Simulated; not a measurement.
MgSiP2 at 2 levels of theory: results, times and hardware

The system is a crystal of composition MgSiP2. A run at the r²SCAN level (8 atoms, 8×4×4 k mesh) took 32 s, on 2 threads of an Arm Neoverse V2. Every run below took under a minute.

Cell: 8 atoms, space group Pmc2_1, edges of 3.735, 7.044 and 6.366 Å, angles of 90°, 20.94 Å³ per atom. Single points with forces, stress and bands on a path, run with an electronic-structure code. Settings: an 8×4×4 k mesh; no spin polarisation. Hardware for each run: 2 threads of an Arm Neoverse V2.

Method  Basis        Gap (eV)  Pressure (GPa)  Largest force (eV/Å)  Wall time
PBE     PAW, 420 eV  0.76      1.3             0.093                 16 s
r²SCAN  PAW, 500 eV  1.08      0.0             0.005                 32 s

No ratio is drawn from the two times, since the runs differ in settings.

The r²SCAN run was launched with:
    dft run input.yaml --threads 2 --pin off --max-ram 3686MiB --backend cpu --events-out ev --progress --plain --runs-dir out

Times are wall-clock times, each measured once on a host shared with other jobs, which makes it rough. The program was a development build of December 2026, and later builds may differ in speed. Gaps are read on the k mesh, which can miss the band edges. The results hold for the settings shown, and need not be converged.
